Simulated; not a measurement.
# How long does HSE06 take for Zn15S15Cl?

The system is a supercell of composition Zn15S15Cl with a charge of +1 per cell. A run at the HSE06 level (31 atoms, 1×1×1 shifted k mesh) needed 3.1 min, on 8 threads of an Arm Neoverse V1, building on an earlier run.

Cell: 31 atoms, edges of 9.429 Å, angles of 109.5°, 20.81 Å³ per atom. Single points with forces, computed with an electronic-structure code. Settings: a 1×1×1 shifted k mesh; spin-polarised; total moment held. Each one ran with 8 threads of an Arm Neoverse V1.
- LDA (plane waves to 420 eV with PAW (an earlier set)): 14 s; gap 0.28 eV, largest force 0.300 eV/Å, net moment 2.00 μB
- PBE (plane waves to 550 eV with PAW (an earlier set)): 21 s; gap 0.33 eV, largest force 0.015 eV/Å, net moment 2.00 μB
- r²SCAN (plane waves to 500 eV with PAW (an earlier set)): 35 s; gap 0.44 eV, largest force 0.110 eV/Å, net moment 2.00 μB
- HSE06 (plane waves to 420 eV with PAW (an earlier set); started from an earlier run; also populations, field gradients and analysis of states): 3.1 min; largest force 0.204 eV/Å

No ratio to PBE is drawn for r²SCAN or HSE06, since the runs differ in settings. At one k point in this cell, the results of HSE06 may be off.

The HSE06 run was launched with `dft run input.yaml --threads 8 --pin off --max-ram 19783MiB --backend cpu --events-out ev --progress --plain --runs-dir out`.

Each time is the wall time of a single run on a host shared with other jobs, which makes it rough. The program was a development build of December 2026, and later builds may differ in speed. With spin, its times can include a search for a lower state. Gaps lie between the cell's highest filled and lowest empty level on the k mesh. The 1×1×1 mesh is coarse, and a denser one would cost more. Results belong to these settings; their convergence is not shown here.
